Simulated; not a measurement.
# The cost of calculations on In3Bi2P

The system is a crystal of composition In3Bi2P. A run at the HSE06 level (6 atoms, 4×4×4 k mesh) finished in 2.2 min, on 4 threads of an Arm Neoverse V1.

Cell: 6 atoms, space group Imm2, edges of 7.923 Å, angles of 146.5°, 59.8° and 132°, 33.71 Å³ per atom. Single points with forces and stress, run with an electronic-structure code. Settings: plane waves to 420 eV with PAW; no spin polarisation. Each run used 4 threads of an Arm Neoverse V1.
- PBEsol (6×6×6 mesh): 9.0 s; no gap, pressure −0.7 GPa, largest force 0.041 eV/Å
- HSE06 (4×4×4 mesh): 2.2 min; gap 0.05 eV, pressure −0.1 GPa, largest force 0.025 eV/Å

No ratio is drawn from the two times, since the runs differ in settings.

The HSE06 run was launched with `dft run input.yaml --threads 4 --pin off --max-ram 4608MiB --backend cpu --events-out ev --progress --plain --runs-dir out`.

Times are wall-clock times, each measured once on a host shared with other jobs, which makes it rough. The times of the program are those of a development build of December 2026. Gaps are read on the k mesh, which can miss the band edges. The results hold for the settings shown, and need not be converged.
